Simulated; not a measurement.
# WH6Cl2: results and run times by method

WH6Cl2 has 9 atoms, and is taken here as neutral and with spin multiplicity 1. A geometry optimisation at the PBE0-D4/def2-SVP level (98 basis functions) finished in 26 s, on 2 threads of an Intel Xeon Platinum 8259CL (Cascade Lake). Every run below took under a minute.

Neighbour distances at the start: W–Cl 2.32 to 2.34 Å, W–H 1.66 to 1.68 Å, H–H 0.72 Å. No bond of normal length joins WH4Cl2 and H2, which come within 2.31 Å. Geometry optimisation, computed with an electronic-structure code. Settings: def2-SVP (98 functions); core potential. PBE0-D4 took 26 s on 2 threads of an Intel Xeon Platinum 8259CL (Cascade Lake). Result: energy −990.46799 hartree, dipole 1.68 D.

Neighbour distances at the start: W–Cl 2.29 to 2.36 Å, W–H 1.66 to 1.68 Å, H–H 0.73 Å. No bond of normal length joins WH4Cl2 and H2, which come within 2.58 Å. Geometry optimisation, run with an electronic-structure code. Settings: def2-SVP (98 functions); core potential. PBE took 8.8 s on 2 threads of an AMD EPYC 9R45 (Zen 5). Result: energy −990.44740 hartree, dipole 2.15 D.

The PBE0-D4 run was launched with `dft run input.yaml --threads 2 --pin off --max-ram 3072MiB --backend cpu --events-out ev --progress --plain --runs-dir out`.

Each time is the wall time of a single run on a host shared with other jobs, which makes it rough. The times of the program are those of a development build of December 2026. Unless noted, its times include a search for a lower state from other starts. The results hold for the settings shown, and need not be converged.
